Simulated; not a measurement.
# C3H5Si at 6 levels of theory: results, times and hardware

C3H5Si has 9 atoms, and is taken here with a charge of +1 and with spin multiplicity 1. A run at the CCSD(T)/def2-TZVPP level (205 basis functions) needed 54 s, on 2 threads of an Arm Neoverse V2. Every run below took under a minute.

Neighbour distances: Si–C 1.78 to 2.18 Å, C–C 1.35 to 1.48 Å, C–H 1.08 to 1.14 Å. Single points, computed with an electronic-structure code. Settings: def2-TZVPP (205 functions). Hardware for each run: 2 threads of an Arm Neoverse V2.
- PBE-D4: 2.2 s; energy −406.22361 hartree
- r²SCAN-D4: 4.7 s; energy −406.42213 hartree
- B3LYP-D4: 2.6 s; energy −406.56044 hartree
- PBE0-D4: 2.9 s; energy −406.26190 hartree, HOMO–LUMO gap 5.73 eV
- ωB97M-V: 8.5 s; energy −406.45336 hartree
- CCSD(T) (8 frozen orbitals): 54 s; energy −405.81464 hartree, correlation energy −0.63400 hartree

At the same numerical settings on the same kind of machine, r²SCAN-D4 took about 2.1 times as long as PBE-D4, ωB97M-V about 3.9 times and CCSD(T) about 24 times.

The CCSD(T) run was launched with `dft run in.yaml --threads 2 --pin off --events-out ev --progress --plain --max-ram 4352MiB`.

Each time is the wall time of a single run on a shared host, where other jobs can slow it. The times of the program are those of a development build of December 2026. Unless noted, its times include a search for a lower state from other starts. The results hold for the settings shown, and need not be converged.
